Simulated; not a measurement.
# Timings for CH3BSSi: PBE, CCSD(T) and more

CH3BSSi (SMILES [SiH3]B=C=S) has 7 atoms, and is taken here as neutral and with spin multiplicity 1. A run at the CCSD(T)/def2-TZVPP level (188 basis functions) took 60 s, on 2 threads of an Intel Xeon 6975P-C (Granite Rapids). Every run below took under five minutes.

Neighbour distances: C–S 1.56 Å, B–Si 1.95 Å, B–C 1.39 Å, Si–H 1.49 Å. Single points, computed with an electronic-structure code. Settings: def2-TZVPP (188 functions). Hardware for each run: 2 threads of an Intel Xeon 6975P-C (Granite Rapids).
- PBE-D4: 3.9 s; energy −751.96495 hartree
- r²SCAN-D4: 9.5 s; energy −752.27695 hartree
- B3LYP-D4: 8.5 s; energy −752.42933 hartree
- PBE0-D4: 6.0 s; energy −752.02562 hartree, HOMO–LUMO gap 1.52 eV
- ωB97M-V: 15 s; energy −752.29529 hartree
- CCSD(T) (12 frozen orbitals): 60 s; energy −751.29416 hartree, correlation energy −0.60394 hartree

At the same numerical settings on the same kind of machine, r²SCAN-D4 took about 2.4 times as long as PBE-D4, ωB97M-V about 3.8 times and CCSD(T) about 15 times.

The CCSD(T) run was launched with `dft run in.yaml --threads 2 --pin off --events-out ev --progress --plain --max-ram 4352MiB`.

Times are wall-clock times, each measured once on a host shared with other jobs, which makes it rough. The program was a development build of December 2026, and later builds may differ in speed. Unless noted, its times include a search for a lower state from other starts. Results belong to these settings; their convergence is not shown here.
